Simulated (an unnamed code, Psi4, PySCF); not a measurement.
# SO2 at 24 levels of theory: results, times and hardware

SO2 has 3 atoms, and is taken here as neutral and with spin multiplicity 1. A run at the CCSD(T)/cc-pV(Q+d)Z level (174 basis functions) finished in 11 s in the unnamed code, on one NVIDIA H100 GPU and 2 threads of an AMD EPYC 7R13 (Zen 3).

Neighbour distances: S–O 1.48 Å. Single points, computed with the unnamed code.

| Method | Basis | Energy (hartree) | Correlation energy (hartree) | Wall time | Hardware | Notes |
| --- | --- | --- | --- | --- | --- | --- |
| BLYP | cc-pV(Q+d)Z (174 functions) | −548.72616 | – | 8.0 s | 1 × NVIDIA H100 + 2 threads, AMD EPYC 7R13 (Zen 3) | unrestricted |
| PBE | cc-pV(Q+d)Z (174 functions) | −548.41866 | – | 8.5 s | 1 × NVIDIA H100 + 2 threads, AMD EPYC 7R13 (Zen 3) | unrestricted |
| r²SCAN | cc-pV(Q+d)Z (174 functions) | −548.63036 | – | 8.0 s | 1 × NVIDIA H100 + 2 threads, AMD EPYC 7R13 (Zen 3) | unrestricted |
| HF | cc-pV(Q+d)Z (174 functions) | −547.30832 | – | 13 s | 1 thread, AMD EPYC 7R13 (Zen 3) | unrestricted |
| B3LYP | cc-pV(Q+d)Z (174 functions) | −548.73700 | – | 6.5 s | 1 × NVIDIA H100 + 2 threads, AMD EPYC 7R13 (Zen 3) | unrestricted |
| PBE0 | cc-pV(Q+d)Z (174 functions) | −548.42371 | – | 8.0 s | 1 × NVIDIA H100 + 2 threads, AMD EPYC 7R13 (Zen 3) | unrestricted |
| ωB97M-V | cc-pV(Q+d)Z (174 functions) | −548.66631 | – | 10 s | 1 × NVIDIA H100 + 2 threads, AMD EPYC 7R13 (Zen 3) | unrestricted |
| B2PLYP | cc-pV(Q+d)Z (174 functions) | −548.52862 | – | 9.0 s | 1 × NVIDIA H100 + 2 threads, AMD EPYC 7R13 (Zen 3) | 7 frozen orbitals; unrestricted |
| RPA@PBE | cc-pV(Q+d)Z (174 functions) | −548.34942 | −1.09285 | 12 s | 1 × NVIDIA H100 + 2 threads, AMD EPYC 7R13 (Zen 3) | 7 frozen orbitals; unrestricted |
| CCSD(T) | cc-pV(Q+d)Z (174 functions) | −548.05002 | −0.74169 | 11 s | 1 × NVIDIA H100 + 2 threads, AMD EPYC 7R13 (Zen 3) | 7 frozen orbitals; unrestricted |
| CCSDT(Q) | STO-3G (19 functions) | −540.85145 | −0.13435 | 5.5 s | 1 thread, AMD EPYC 7R13 (Zen 3) | 7 frozen orbitals; unrestricted |
| CCSDTQ | STO-3G (19 functions) | −540.84966 | −0.13255 | 2.1 min | 1 thread, AMD EPYC 7R13 (Zen 3) | 7 frozen orbitals; unrestricted |
| full CI | STO-3G (19 functions) | −540.84966 | – | 0.77 s | 1 thread, AMD EPYC 7R13 (Zen 3) | 7 frozen orbitals |

No ratio to PBE/cc-pV(Q+d)Z is drawn for the higher levels, because of different hardware or settings or searches for a lower state. ⟨S²⟩ of the unrestricted determinant reaches 0.92, against 0.00 for a pure spin state. The T1 diagnostic reaches 0.098, so coupled cluster is less dependable here than usual. A busy host probably lengthened several of these runs.

Another geometry was used too. Neighbour distances: S–O 1.43 Å. Single points, run with PySCF 2.14.0.

| Method | Basis | Energy (hartree) | Correlation energy (hartree) | HOMO–LUMO gap (eV) | Dipole (D) | Hardware | Notes |
| --- | --- | --- | --- | --- | --- | --- | --- |
| PBE | STO-3G (19 functions) | −541.62091 | – | 2.26 | 1.23 | 1 thread, AMD EPYC 9R45 (Zen 5) |  |
| r²SCAN | STO-3G (19 functions) | −541.88817 | – | 2.60 | 1.33 | 1 thread, AMD EPYC 9R45 (Zen 5) |  |
| HF | STO-3G (19 functions) | −540.60269 | – | 12.36 | 1.76 | 1 thread, Arm Neoverse V2 |  |
| B3LYP | STO-3G (19 functions) | −541.91818 | – | 4.39 | 1.37 | 1 thread, AMD EPYC 9R45 (Zen 5) |  |
| B2PLYP | STO-3G (19 functions) | −541.59629 | – | – | – | 1 thread, AMD EPYC 9R45 (Zen 5) | 7 frozen orbitals |
| MP2 | STO-3G (19 functions) | −540.79539 | −0.19270 | – | – | 1 thread, AMD EPYC 9R45 (Zen 5) | 7 frozen orbitals |
| CISD | STO-3G (19 functions) | −540.78296 | −0.18027 | – | – | 1 thread, AMD EPYC 9R45 (Zen 5) | 7 frozen orbitals |
| G₀W₀@PBE | 6-31G* (46 functions) | – | – | 11.44 | – | 1 thread, Intel Xeon at 2.7 GHz |  |
| G₀W₀@TPSSh | cc-pVDZ (46 functions) | – | – | 11.67 | – | 1 thread, Arm Neoverse V2 |  |
| CCSD(T) | STO-3G (19 functions) | −540.81133 | −0.20864 | – | – | 1 thread, AMD EPYC 9R45 (Zen 5) | 7 frozen orbitals |
| CCSDT | STO-3G (19 functions) | −540.81194 | −0.20925 | – | – | 1 thread, AMD EPYC 9R45 (Zen 5) | 7 frozen orbitals |

No ratio to PBE/STO-3G is drawn for the higher levels, because of different hardware or settings or a very short run. The GW gap is that between quasiparticle levels. CCSDT/STO-3G lies 0.61 millihartree below CCSD(T)/STO-3G.

Neighbour distances at the start: S–O 1.43 Å. Geometry optimisations, run with the unnamed code.

| Method | Basis | Energy (hartree) | Correlation energy (hartree) | Dipole (D) | Wall time | Hardware | Notes |
| --- | --- | --- | --- | --- | --- | --- | --- |
| PBE-D4 | def2-TZVPP (104 functions) | −548.40368 | – | 1.60 | 3.4 s | 2 threads, Intel Xeon Platinum 8488C (Sapphire Rapids) |  |
| r²SCAN-D4 | def2-TZVPP (104 functions) | −548.61570 | – | 1.61 | 4.9 s | 2 threads, Intel Xeon Platinum 8488C (Sapphire Rapids) |  |
| B3LYP-D4 | def2-TZVPP (104 functions) | −548.72507 | – | 1.75 | 3.7 s | 2 threads, Intel Xeon Platinum 8488C (Sapphire Rapids) |  |
| B2PLYP | def2-TZVPP (104 functions) | −548.49670 | – | – | 11 s | 2 threads, Intel Xeon Platinum 8488C (Sapphire Rapids) | 7 frozen orbitals |
| MP2 | def2-TZVPP (104 functions) | −547.95771 | −0.65936 | – | 3.0 s | 2 threads, AMD EPYC 9R45 (Zen 5) | 7 frozen orbitals |
| CCSD(T) | cc-pV(T+d)Z | −547.98674 | −0.68562 | – | 39 s | 4 threads, Arm Neoverse V2 | 7 frozen orbitals |

No ratio to PBE-D4/def2-TZVPP is drawn for the higher levels, because of different hardware or settings or possibly different numbers of steps.

Neighbour distances: S–O 1.43 Å. Single points, computed with Psi4 1.11. Settings: def2-TZVPP (104 functions).

| Method | Energy (hartree) | Correlation energy (hartree) | HOMO–LUMO gap (eV) | Dipole (D) | Hardware | Notes |
| --- | --- | --- | --- | --- | --- | --- |
| PBE | −548.40057 | – | 3.65 | 1.54 | 1 thread, Intel Xeon at 2.5 GHz (Skylake/Cascade Lake) | also forces |
| r²SCAN | −548.61509 | – | 4.01 | 1.58 | 1 thread, Intel Xeon Platinum 8259CL (Cascade Lake) |  |
| HF | −547.30311 | – | 13.91 | 2.11 | 1 thread, Intel Xeon Platinum 8259CL (Cascade Lake) | also forces |
| PBE0 | −548.41124 | – | 6.17 | 1.69 | 1 thread, Intel Xeon Platinum 8259CL (Cascade Lake) | also forces |
| DSD-PBEP86 | −548.19783 | – | – | – | 1 thread, Intel Xeon at 2.5 GHz (Skylake/Cascade Lake) | 7 frozen orbitals; density fitting for correlation |
| MP2 | −547.95695 | −0.65384 | – | – | 1 thread, Intel Xeon Platinum 8259CL (Cascade Lake) | 7 frozen orbitals |
| MP3 | −547.94105 | −0.63794 | – | – | 1 thread, Intel Xeon at 2.5 GHz (Skylake/Cascade Lake) | 7 frozen orbitals |
| CCSD | −547.95108 | −0.64797 | – | – | 1 thread, Intel Xeon Platinum 8259CL (Cascade Lake) | 7 frozen orbitals |

MP2 gives 101 % of the correlation energy of CCSD.

The CCSD(T)/cc-pV(Q+d)Z run was launched with `dft run in.yaml --threads 2 --pin off --events-out ev --progress --plain --max-ram 49920MiB --backend cuda --devices 0, --max-vram 37GiB`.

Each time is the wall time of a single run on a shared host, where other jobs can slow it. Other jobs may have used the GPU too. The times of the unnamed code are those of a development build of December 2026. Unless noted, its times include a search for a lower state from other starts. Results belong to these settings; their convergence is not shown here.
